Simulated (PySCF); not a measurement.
# Timings for C6H12SSi2: PBE0 and B3LYP

C6H12SSi2 (SMILES C=C(C)[SiH](C#C[SiH3])SC) has 21 atoms, and is taken here as neutral and with spin multiplicity 1. An NMR calculation at the B3LYP/pcSseg-1 level (234 basis functions) took 83 s in PySCF, on 1 thread of an Arm Neoverse N1. Every run below took under five minutes.

Neighbour distances include: Si–S 2.14 Å, C–S 1.82 Å, Si–C 1.84 to 1.88 Å, C–C 1.23 to 1.50 Å. NMR calculations, run with PySCF 2.14.0 (with in-house routines). Settings: pcSseg-1 (234 functions); density fitting. Each one ran with 1 thread of an Arm Neoverse N1.

| Method | Mean C shielding (ppm) | Mean H shielding (ppm) | HOMO–LUMO gap (eV) | Wall time | Notes |
| --- | --- | --- | --- | --- | --- |
| B3LYP | 86.9 | 27.98 | 5.57 | 83 s |  |
| PBE0 | 91.5 | 27.70 | 6.10 | 87 s | continuum solvent, dimethylsulfoxide |

No cost ratio is given, since the runs differ in settings.

Times are wall-clock times, each measured once on a shared host, where other jobs can slow it. Results belong to these settings; their convergence is not shown here.
